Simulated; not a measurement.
# The cost of calculations on C3H8N

C3H8N (SMILES CCC[NH]) has 12 atoms, and is taken here as neutral and with spin multiplicity 2. A run at the r²SCAN-D4/def2-SVP level (96 basis functions) took 1.4 s, on 2 threads of an Intel Xeon 6975P-C (Granite Rapids). Every run below took under ten seconds.

Neighbour distances: C–N 1.39 Å, C–C 1.53 Å, N–H 1.02 Å, C–H 1.09 to 1.11 Å. Single points, computed with an electronic-structure code. Settings: unrestricted. Each run used 2 threads of an Intel Xeon 6975P-C (Granite Rapids).

| Method | Basis | Energy (hartree) | Wall time | Notes |
| --- | --- | --- | --- | --- |
| r²SCAN-D4 | def2-SVP (96 functions) | −173.57859 | 1.4 s | no search from other starts |
| HF | STO-3G (28 functions) | −170.57312 | 0.12 s |  |

No ratio is drawn from the two times, since the runs differ in settings.

The r²SCAN-D4/def2-SVP run was launched with `dft run input.yaml --threads 2 --pin off --max-ram 4350MiB --events-out events.jsonl --progress --plain --runs-dir runs`.

Times are wall-clock times, each measured once on a shared host, where other jobs can slow it. The program was a development build of December 2026, and later builds may differ in speed. Unless noted, its times include a search for a lower state from other starts. The results hold for the settings shown, and need not be converged.
